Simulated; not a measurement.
# What PBE and HSE06 cost for Bi2O3

The system is a crystal of composition Bi2O3. A run at the HSE06 level (5 atoms, 4×4×4 k mesh) needed 74 s, on 4 threads of an Arm Neoverse V2. Every run below took under five minutes.

Cell: 5 atoms, space group Pm, edges of 4.280, 3.663 and 5.568 Å, angles of 90°, 95.7° and 90°, 17.37 Å³ per atom. Single points with forces, stress and bands on a path, run with an electronic-structure code. Settings: no spin polarisation. Hardware for each run: 4 threads of an Arm Neoverse V2.

| Method | Basis | k mesh | Gap (eV) | Pressure (GPa) | Largest force (eV/Å) | Wall time |
| --- | --- | --- | --- | --- | --- | --- |
| PBE | PAW, 420 eV | 6×8×6 | 1.90 | 4.0 | 0.380 | 9.8 s |
| r²SCAN | PAW, 500 eV | 6×8×6 | 2.17 | 0.0 | 0.001 | 18 s |
| HSE06 | PAW, 420 eV | 4×4×4 | 2.79 | −1.1 | 0.365 | 74 s |
| PBE0 | PAW, 420 eV | 4×4×4 | 3.49 | −1.2 | 0.362 | 73 s |

No ratio to PBE is drawn for r²SCAN, HSE06 or PBE0, since the runs differ in settings.

Starting cell: 5 atoms, space group Pm, edges of 4.415, 3.727 and 5.710 Å, angles of 90°, 91.7° and 90°, 18.78 Å³ per atom. Relaxations of cell and atoms, computed with an electronic-structure code. Further output: fields on a grid. Settings: a 6×6×4 k mesh; no spin polarisation. Hardware for each run: 4 threads of an Arm Neoverse V2.

| Method | Basis | Relaxed volume (Å³/atom) | Gap (eV) | Wall time |
| --- | --- | --- | --- | --- |
| PBEsol | PAW, 420 eV | 17.10 | 1.70 | 63 s |
| r²SCAN | PAW, 500 eV | 17.37 | 2.18 | 1.9 min |

No cost ratio is given, since the runs differ in settings.

The HSE06 run was launched with `dft run input.yaml --threads 4 --pin off --max-ram 6451MiB --backend cpu --events-out ev --progress --plain --runs-dir out`.

Each time is the wall time of a single run on a host shared with other jobs, which makes it rough. The program was a development build of December 2026, and later builds may differ in speed. Gaps are read on the k mesh, which can miss the band edges. Results belong to these settings; their convergence is not shown here.
